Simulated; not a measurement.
Timings for TaGaO4: PBEsol and r²SCAN

The system is a crystal of composition TaGaO4. A relaxation of cell and atoms at the r²SCAN+rVV10 level (12 atoms, 6×6×4 k mesh) took 75 s, on 4 threads of an Intel Xeon 6975P-C (Granite Rapids). Every run below took under five minutes.

Starting cell: 12 atoms, space group Pnc2, edges of 4.940, 4.642 and 5.565 Å, angles of 90°, 10.63 Å³ per atom. Relaxation of cell and atoms, run with an electronic-structure code. Further output: fields on a grid. Settings: plane waves to 500 eV with PAW; a 6×6×4 k mesh; no spin polarisation. r²SCAN+rVV10 took 75 s on 4 threads of an Intel Xeon 6975P-C (Granite Rapids). Result: relaxed volume 10.55 Å³/atom, gap 4.00 eV.

Starting cell: 12 atoms, space group Pnc2, edges of 5.008, 4.671 and 5.651 Å, angles of 90°, 11.02 Å³ per atom. Relaxation of cell and atoms, run with an electronic-structure code. Settings: plane waves to 420 eV with PAW; a 4×4×4 k mesh; no spin polarisation. PBEsol took 22 s on 4 threads of an Intel Xeon 6975P-C (Granite Rapids). Result: relaxed volume 10.63 Å³/atom, gap 3.43 eV.

The r²SCAN+rVV10 run was launched with:
    dft run input.yaml --threads 4 --pin off --max-ram 4608MiB --backend cpu --events-out ev --progress --plain --runs-dir out

Each time is the wall time of a single run on a host shared with other jobs, which makes it rough. The times of the program are those of a development build of December 2026. Gaps are read on the k mesh, which can miss the band edges. Results belong to these settings; their convergence is not shown here.
